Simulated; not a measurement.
# What LDA and CCSD(T) cost for C10H18O2

C10H18O2 (SMILES CC(C)C(=O)CC(=O)C(C)(C)C) has 30 atoms, and is taken here as neutral and with spin multiplicity 1. A run at the CCSD(T)/def2-TZVPP level (624 basis functions) finished in 1.7 min, on one NVIDIA H100 GPU and 11 threads of an AMD EPYC 7R13 (Zen 3). Every run below took under five minutes.

Neighbour distances: C–O 1.21 Å, C–C 1.51 to 1.53 Å, C–H 1.09 to 1.10 Å. Single points, run with an electronic-structure code. Each one ran with one NVIDIA H100 GPU and 11 threads of an AMD EPYC 7R13 (Zen 3).

| Method | Basis | Energy (hartree) | Correlation energy (hartree) | HOMO–LUMO gap (eV) | Dipole (D) | Wall time | Notes |
| --- | --- | --- | --- | --- | --- | --- | --- |
| LDA | def2-TZVPP (624 functions) | −537.81985 | – | 3.44 | – | 2.0 s |  |
| revPBE-D4 | def2-TZVPP (624 functions) | −542.48656 | – | 3.54 | – | 2.1 s |  |
| B97M-V | def2-TZVPP (624 functions) | −542.54953 | – | 4.24 | – | 2.9 s |  |
| r²SCAN-D4 | def2-TZVPP (624 functions) | −542.26663 | – | 3.98 | 1.61 | 2.7 s | also forces |
| HSE06-D4 | def2-TZVPP (624 functions) | −541.92045 | – | 5.33 | – | 2.5 s |  |
| PBE0-D4 | def2-TZVPP (624 functions) | −541.95334 | – | 6.12 | – | 2.5 s |  |
| r²SCANh-D4 | def2-TZVPP (624 functions) | −542.24238 | – | 4.95 | – | 2.3 s |  |
| PBE-QIDH | def2-TZVPP (624 functions) | −541.85737 | – | – | – | 3.7 s | 12 frozen orbitals |
| MP2 | def2-QZVPP (1224 functions) | −541.43945 | −2.31274 | – | – | 7.0 s | 12 frozen orbitals |
| RPA@PBE | def2-TZVPP (624 functions) | −542.50028 | −3.52632 | – | – | 4.0 s | 12 frozen orbitals |
| CCSD(T) | def2-TZVPP (624 functions) | −541.45518 | −2.35266 | – | – | 1.7 min | 12 frozen orbitals |

No ratio to LDA/def2-TZVPP is drawn for the higher levels, because of different settings or a GPU on a shared host.

The CCSD(T)/def2-TZVPP run was launched with `dft run in.yaml --threads 11 --pin off --events-out ev --progress --plain --max-ram 120832MiB --backend cuda --devices 0, --max-vram 75GiB`.

Times are wall-clock times, each measured once on a host shared with other jobs, which makes it rough. The times of the program are those of a development build of December 2026. Unless noted, its times include a search for a lower state from other starts. Results belong to these settings; their convergence is not shown here.
